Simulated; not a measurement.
# The cost of calculations on C4H9BSe

C4H9BSe has 15 atoms, and is taken here as neutral and with spin multiplicity 1. A run at the CCSD(T)/def2-SVP level (147 basis functions) took 48 s, on 2 threads of an Intel Xeon at 2.7 GHz.

Neighbour distances include: C–Se 1.98 to 2.04 Å, B–Se 2.19 Å, C–C 1.52 to 1.53 Å, B–C 1.56 Å. Single points, computed with an electronic-structure code. Each run used 2 threads of an Intel Xeon at 2.7 GHz.
- PBE0 (def2-SVPD, 213 functions; also forces): 11 s; energy −2583.31981 hartree, HOMO–LUMO gap 6.66 eV, dipole 2.99 D
- MP2 (def2-TZVPP, 329 functions; 14 frozen orbitals): 18 s; energy −2582.36417 hartree, correlation energy −1.07735 hartree
- CCSD(T) (def2-SVP, 147 functions; 14 frozen orbitals): 48 s; energy −2581.77769 hartree, correlation energy −0.98517 hartree

No ratio to PBE0/def2-SVPD is drawn for MP2/def2-TZVPP or CCSD(T)/def2-SVP, since the runs differ in settings.

Another geometry was used too. Neighbour distances include: C–Se 1.97 to 2.01 Å, B–Se 2.19 Å, C–C 1.52 to 1.53 Å, B–C 1.56 Å. Single point, computed with an electronic-structure code. Settings: def2-SVP (147 functions); no search from other starts. r²SCAN-D4 took 3.3 s on 2 threads of an Intel Xeon at 2.7 GHz. Result: energy −2583.69091 hartree, HOMO–LUMO gap 5.11 eV.

The CCSD(T)/def2-SVP run was launched with `dft run input.yaml --threads 2 --pin off --max-ram 5220MiB --events-out events.jsonl --progress --plain --runs-dir runs`.

Each time is the wall time of a single run on a host shared with other jobs, which makes it rough. The program was a development build of December 2026, and later builds may differ in speed. Unless noted, its times include a search for a lower state from other starts. The results hold for the settings shown, and need not be converged.
